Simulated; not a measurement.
# Timings for C3H10GeO2: r²SCAN, CCSD(T) and more

C3H10GeO2 (SMILES C[O][GeH]([CH3])[O]C) has 16 atoms, and is taken here as neutral and with spin multiplicity 1. A run at the CCSD(T)/def2-SVP level (152 basis functions) finished in 38 s, on 4 threads of an Arm Neoverse V2. Every run below took under a minute.

Neighbour distances include: Ge–O 1.80 Å, Ge–C 1.95 Å, C–O 1.41 to 1.42 Å, Ge–H 1.55 Å. Single points, run with an electronic-structure code. Each one ran with 4 threads of an Arm Neoverse V2.

| Method | Basis | Energy (hartree) | Correlation energy (hartree) | Wall time | Notes |
| --- | --- | --- | --- | --- | --- |
| MP2 | def2-TZVPP (343 functions) | −2345.92634 | −1.26573 | 8.4 s | 14 frozen orbitals |
| CCSD(T) | def2-SVP (152 functions) | −2345.19446 | −1.11930 | 38 s | 14 frozen orbitals |

No cost ratio is given, since the runs differ in settings.

Another geometry was used too. Neighbour distances include: Ge–O 1.75 to 1.78 Å, Ge–C 1.97 Å, C–O 1.41 Å, Ge–H 1.53 Å. Single point, computed with an electronic-structure code. Settings: def2-SVP (152 functions); no search from other starts. r²SCAN-D4 took 2.1 s on 4 threads of an Arm Neoverse V2. Result: energy −2347.18540 hartree.

The CCSD(T)/def2-SVP run was launched with `dft run input.yaml --threads 4 --pin off --max-ram 7830MiB --events-out events.jsonl --progress --plain --runs-dir runs`.

Each time is the wall time of a single run on a host shared with other jobs, which makes it rough. The times of the program are those of a development build of December 2026. Unless noted, its times include a search for a lower state from other starts. Results belong to these settings; their convergence is not shown here.
